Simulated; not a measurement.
AlBH4O2 at 6 levels of theory: results, times and hardware

AlBH4O2 has 8 atoms, and is taken here as neutral and with spin multiplicity 1. A run at the CCSD(T)/def2-TZVPP level (191 basis functions) finished in 33 s, on 2 threads of an Intel Xeon Platinum 8488C (Sapphire Rapids). Every run below took under a minute.

Neighbour distances: Al–B 2.15 Å, B–O 1.37 Å, Al–H 1.59 Å, O–H 0.96 Å. Single points, run with an electronic-structure code. Settings: def2-TZVPP (191 functions). Each run used 2 threads of an Intel Xeon Platinum 8488C (Sapphire Rapids).

Method     Energy (hartree)  Correlation energy (hartree)  HOMO–LUMO gap (eV)  Wall time  Notes
PBE-D4     −419.94705        –                             –                   1.5 s
r²SCAN-D4  −420.16511        –                             –                   2.6 s
B3LYP-D4   −420.32664        –                             –                   2.2 s
PBE0-D4    −419.97561        –                             5.99                1.9 s
ωB97M-V    −420.20804        –                             –                   5.5 s
CCSD(T)    −419.52491        −0.70691                      –                   33 s       8 frozen orbitals

With matching settings and hardware, r²SCAN-D4 took about 1.7 times as long as PBE-D4, ωB97M-V about 3.7 times and CCSD(T) about 22 times.

The CCSD(T) run was launched with:
    dft run in.yaml --threads 2 --pin off --events-out ev --progress --plain --max-ram 4352MiB

Each time is the wall time of a single run on a shared host, where other jobs can slow it. The program was a development build of December 2026, and later builds may differ in speed. Unless noted, its times include a search for a lower state from other starts. Results belong to these settings; their convergence is not shown here.
